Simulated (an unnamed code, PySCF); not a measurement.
How long does CCSD(T) take for C5H9F?

C5H9F (SMILES FC1CCCC1) has 15 atoms, and is taken here as neutral and with spin multiplicity 1. A run at the CCSD(T)/def2-TZVPP level (312 basis functions) took 25 min in the unnamed code, on 4 threads of an Arm Neoverse V1.

Neighbour distances: C–F 1.40 Å, C–C 1.51 to 1.54 Å, C–H 1.09 to 1.10 Å. Single points, computed with the unnamed code. Each run used 4 threads of an Arm Neoverse V1.

Method      Basis                       Energy (hartree)  Correlation energy (hartree)  HOMO–LUMO gap (eV)  Dipole (D)  Wall time  Notes
BLYP-D4     def2-TZVPP (312 functions)  −295.81155        –                             7.47                –           3.2 s
revPBE-D4   def2-TZVPP (312 functions)  −295.85301        –                             7.56                –           3.0 s
B97M-V      def2-TZVPP (312 functions)  −295.88440        –                             8.20                –           17 s
r²SCAN-D4   def2-TZVPP (312 functions)  −295.75174        –                             8.61                1.78        7.5 s      also forces
HSE06-D4    def2-TZVPP (312 functions)  −295.57123        –                             9.14                –           5.5 s
PBE0-D4     def2-TZVPP (312 functions)  −295.58828        –                             9.92                –           4.7 s
r²SCAN0-D4  def2-TZVPP (312 functions)  −295.72556        –                             10.63               –           7.5 s
B2PLYP      def2-TZVPP (312 functions)  −295.67102        –                             –                   –           11 s       6 frozen orbitals
MP2         def2-QZVPP (612 functions)  −295.32896        −1.17963                      –                   –           48 s       6 frozen orbitals
RPA@PBE     def2-TZVPP (312 functions)  −295.86551        −1.78847                      –                   –           10 s       6 frozen orbitals
CCSD(T)     def2-TZVPP (312 functions)  −295.32996        −1.19365                      –                   –           25 min     6 frozen orbitals

On like hardware and at like settings, B2PLYP/def2-TZVPP took about 3.3 times as long as BLYP-D4/def2-TZVPP, RPA@PBE/def2-TZVPP about 3.1 times and CCSD(T)/def2-TZVPP about 470 times. No ratio to BLYP-D4/def2-TZVPP is drawn for r²SCAN-D4/def2-TZVPP or MP2/def2-QZVPP, since the runs differ in settings.

Another geometry was used too. Neighbour distances: C–F 1.39 Å, C–C 1.52 to 1.55 Å, C–H 1.10 Å. NMR calculations, run with PySCF 2.14.0 (with in-house routines). Settings: pcSseg-1 (147 functions); density fitting. Hardware for each run: 1 thread of an Arm Neoverse N1.

Method  Mean C shielding (ppm)  Mean H shielding (ppm)  HOMO–LUMO gap (eV)
B97-D   134.9                   29.32                   7.78
B3LYP   135.3                   29.35                   9.44

The CCSD(T)/def2-TZVPP run was launched with:
    dft run in.yaml --threads 4 --pin off --events-out ev --progress --plain --max-ram 11315MiB

Each time is the wall time of a single run on a shared host, where other jobs can slow it. The unnamed code was a development build of December 2026, and later builds may differ in speed. Unless noted, its times include a search for a lower state from other starts. The results hold for the settings shown, and need not be converged.
